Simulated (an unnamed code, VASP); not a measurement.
# The cost of calculations on Li33F32

The system is a supercell of composition Li33F32. A run at the HSE06 level (65 atoms, 1×1×1 shifted k mesh) finished in 3.1 min in the unnamed code, on 7 threads of an Arm Neoverse V2.

Cell: 65 atoms, edges of 8.015 Å, angles of 90°, 7.92 Å³ per atom. Single points with forces, populations and analysis of states, computed with the unnamed code. Settings: a 1×1×1 shifted k mesh; spin-polarised; symmetry off.
- r²SCAN (plane waves to 500 eV with PAW): 38 s on 8 threads of an Intel Xeon Platinum 8259CL (Cascade Lake); gap 1.85 eV, largest force 0.168 eV/Å, net moment 1.00 μB
- HSE06 (plane waves to 420 eV with PAW): 3.1 min on 7 threads of an Arm Neoverse V2; gap 2.38 eV, largest force 0.153 eV/Å, net moment 1.00 μB

No ratio is drawn from the two times, since the runs differ in hardware and settings.

Cell: 65 atoms, edges of 8.015 Å, angles of 90°, 7.92 Å³ per atom. Its atoms' positions may differ from those above. Single point with forces, stress, populations and fields on a grid, run with VASP 6.6.1. Settings: plane waves to 650 eV with PAW (F, Li_sv); a 1×1×1 shifted k mesh; spin-polarised; symmetry off; PBEsol, with 1 MPI rank on an Intel Xeon 6975P-C (Granite Rapids). Result: gap 1.18 eV, pressure 3.3 GPa, largest force 0.036 eV/Å, net moment 1.00 μB.

The HSE06 run was launched with `dft run in.yaml --threads 7 --pin off --max-ram 13300MiB --runs-dir r --events-out ev --progress --plain`.

Each time is the wall time of a single run on a host shared with other jobs, which makes it rough. The unnamed code was a development build of December 2026, and later builds may differ in speed. With spin, its times can include a search for a lower state. Gaps lie between the cell's highest filled and lowest empty level on the k mesh. The 1×1×1 mesh is coarse, and a denser one would cost more. The results hold for the settings shown, and need not be converged.
